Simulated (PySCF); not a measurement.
How long does CCSD(T) take for SnHI?

SnHI has 3 atoms, and is taken here as neutral and with spin multiplicity 1. A run at the CCSD(T)/def2-TZVPP level (114 basis functions) finished in 3.9 min in PySCF, on 1 thread of an Intel Xeon at 2.3 GHz. Every run below took under five minutes.

Neighbour distances: Sn–I 2.73 Å, Sn–H 1.78 Å. Single points, computed with PySCF 2.14.0. Settings: def2-TZVPP (114 functions); density fitting; core potential. Hardware for each run: 1 thread of an Intel Xeon at 2.3 GHz.

Method     Energy (hartree)  Correlation energy (hartree)  HOMO–LUMO gap (eV)  Dipole (D)  Wall time  Notes
PBE-D4     −512.63438        –                             1.93                2.14        14 s
SVWN5      −511.89964        –                             1.82                2.10        9.3 s
r²SCAN-D4  −512.84124        –                             2.27                2.24        18 s
B3LYP-D4   −512.82458        –                             3.21                2.39        9.0 s
PBE0-D4    −512.66643        –                             3.61                2.39        8.7 s
ωB97M-V    −512.57569        –                             7.35                2.61        29 s
B2PLYP     −512.26986        –                             –                   –           8.5 s      8 frozen orbitals
MP2        −511.43727        −0.80103                      –                   –           1.8 s      8 frozen orbitals
CCSD(T)    −511.42679        −0.79056                      –                   –           3.9 min    8 frozen orbitals

On like hardware and at like settings, ωB97M-V took about 2.1 times as long as PBE-D4, B2PLYP about 0.61 times and CCSD(T) about 17 times. A ratio under one can come from fewer iterations or a quieter host. No ratio to PBE-D4 is drawn for MP2, because of a very short run. MP2 gives 101 % of the correlation energy of CCSD(T).

The CCSD(T) run was launched with:
    python input.py

Each time is the wall time of a single run on a shared host, where other jobs can slow it. Results belong to these settings; their convergence is not shown here.
